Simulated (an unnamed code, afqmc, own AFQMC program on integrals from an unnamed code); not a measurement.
What PBE and CCSD(T) cost for CBN

CBN has 3 atoms, and is taken here as neutral and with spin multiplicity 3, which need not be its ground state. A run at the CCSD(T)/def2-QZVPP level (171 basis functions) took 22 s in the unnamed code, on 4 threads of an Arm Neoverse V2.

Neighbour distances: C–N 1.17 Å, B–C 1.45 Å. The geometry need not be a minimum. Single points, computed with the unnamed code.

Method    Basis                       Energy (hartree)  Correlation energy (hartree)  Wall time  Hardware                                            Notes
PBE       cc-pVDZ (42 functions)      −117.37585        –                             1.1 s      1 thread, Arm Neoverse V1                           unrestricted
B97M-V    cc-pVDZ (42 functions)      −117.53271        –                             5.5 s      1 thread, Arm Neoverse V1                           unrestricted
r²SCAN    cc-pVDZ (42 functions)      −117.46431        –                             1.1 s      1 thread, Intel Xeon 6975P-C (Granite Rapids)       unrestricted
HF        cc-pVDZ (42 functions)      −116.87442        –                             0.69 s     1 thread, Arm Neoverse V1                           unrestricted
B3LYP     cc-pVDZ (42 functions)      −117.52672        –                             1.1 s      1 thread, Arm Neoverse V1                           unrestricted
BHLYP     cc-pVDZ (42 functions)      −117.46041        –                             1.3 s      1 thread, Arm Neoverse V1                           unrestricted
PBE0      cc-pVDZ (42 functions)      −117.38007        –                             0.51 s     1 thread, Intel Xeon 6975P-C (Granite Rapids)       unrestricted
B2PLYP    cc-pVDZ (42 functions)      −117.41098        –                             2.1 s      1 thread, Arm Neoverse V1                           3 frozen orbitals; unrestricted
MP2       def2-SVP (42 functions)     −117.07927        −0.31676                      1.4 s      1 thread, Arm Neoverse V1                           no frozen orbitals; restricted open-shell
RPA@PBE   cc-pVDZ (42 functions)      −117.33770        −0.49142                      1.6 s      1 thread, Arm Neoverse V1                           3 frozen orbitals; unrestricted
CCSD(T)   def2-TZVPP (93 functions)   −117.30200        −0.39591                      9.5 s      1 × NVIDIA H100 + 2 threads, AMD EPYC 7R13 (Zen 3)  3 frozen orbitals; unrestricted
CCSD(T)   def2-QZVPP (171 functions)  −117.32907        −0.41858                      22 s       4 threads, Arm Neoverse V2                          3 frozen orbitals; unrestricted
CCSDT(Q)  cc-pVDZ (42 functions)      −117.20548        −0.33106                      38 s       1 thread, Arm Neoverse V1                           3 frozen orbitals; unrestricted

No ratio to PBE/cc-pVDZ is drawn for the higher levels, because of different hardware or settings or searches for a lower state. ⟨S²⟩ of the unrestricted determinant reaches 2.17, against 2.00 for a pure spin state. The T1 diagnostic reaches 0.048, so coupled cluster is less dependable here than usual.

The geometry is the same as above. Single point, run with afqmc (an in-house AFQMC program). Settings: cc-pVDZ (42 functions); unrestricted; 12 correlated electrons; integrals made beforehand. AFQMC/CISD (phaseless, with the CISD trial state; statistical error 0.92 millihartree) result: energy −117.20394 hartree.

The CCSD(T)/def2-QZVPP run was launched with:
    dft run in.yaml --threads 4 --pin off --events-out ev --progress --plain --max-ram 9574MiB

Times are wall-clock times, each measured once on a host shared with other jobs, which makes it rough. Other jobs may have used the GPU too. The unnamed code was a development build of December 2026, and later builds may differ in speed. Unless noted, its times include a search for a lower state from other starts. Results belong to these settings; their convergence is not shown here.
